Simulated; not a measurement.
# Timings for C2H7OSi: HF and r²SCAN

C2H7OSi (SMILES C=C.[OH+]=[SiH2]) has 11 atoms, and is taken here with a charge of +1 and with spin multiplicity 1. A run at the r²SCAN-D4/def2-SVP level (95 basis functions) needed 1.5 s, on 2 threads of an Arm Neoverse V1.

Neighbour distances include: Si–O 1.57 Å, C–C 1.34 Å, Si–H 1.44 to 1.45 Å, O–H 0.96 Å. No bond of normal length joins C2H4 and SiH3O, which come within 2.48 Å. Single points, run with an electronic-structure code. Each run used 2 threads of an Arm Neoverse V1.

| Method | Basis | Energy (hartree) | Wall time | Notes |
| --- | --- | --- | --- | --- |
| r²SCAN-D4 | def2-SVP (95 functions) | −444.52885 | 1.5 s | no search from other starts |
| HF | STO-3G (31 functions) | −438.07683 | 0.14 s |  |

No cost ratio is given, since the runs differ in settings.

The r²SCAN-D4/def2-SVP run was launched with `dft run input.yaml --threads 2 --pin off --max-ram 4350MiB --events-out events.jsonl --progress --plain --runs-dir runs`.

Times are wall-clock times, each measured once on a host shared with other jobs, which makes it rough. The times of the program are those of a development build of December 2026. Unless noted, its times include a search for a lower state from other starts. The results hold for the settings shown, and need not be converged.
